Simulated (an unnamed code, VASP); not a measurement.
Mg33S31 at 2 levels of theory: results, times and hardware

The system is a supercell of composition Mg33S31 with a charge of −1 per cell. A run at the HSE06 level (64 atoms, 1×1×1 shifted k mesh) needed 28 s in the unnamed code, on one NVIDIA GB200 GPU and 8 threads of an Arm Neoverse V2.

Cell: 64 atoms, edges of 10.364 Å, angles of 90°, 17.39 Å³ per atom. Single point with forces, populations and analysis of states, computed with the unnamed code. Settings: plane waves to 420 eV with PAW; a 1×1×1 shifted k mesh; spin-polarised; symmetry off. HSE06 took 28 s on one NVIDIA GB200 GPU and 8 threads of an Arm Neoverse V2. Result: largest force 0.102 eV/Å.

At one k point in this cell, the results of HSE06 may be off.

The cell is the same as above. Single point with forces, stress, populations and fields on a grid, run with VASP 6.6.1. Settings: plane waves to 400 eV with PAW (Mg, S); a 1×1×1 shifted k mesh; spin-polarised; symmetry off. PBEsol result: largest force 0.028 eV/Å, net moment 2.98 μB.

The HSE06 run was launched with:
    dft run in.yaml --threads 8 --pin off --max-ram 118750MiB --runs-dir r --events-out ev --progress --plain --backend cuda --devices 0, --max-vram 170GiB

Each time is the wall time of a single run on a host shared with other jobs, which makes it rough. Other jobs may have used the GPU too. The unnamed code was a development build of December 2026, and later builds may differ in speed. With spin, its times can include a search for a lower state. Results belong to these settings; their convergence is not shown here.
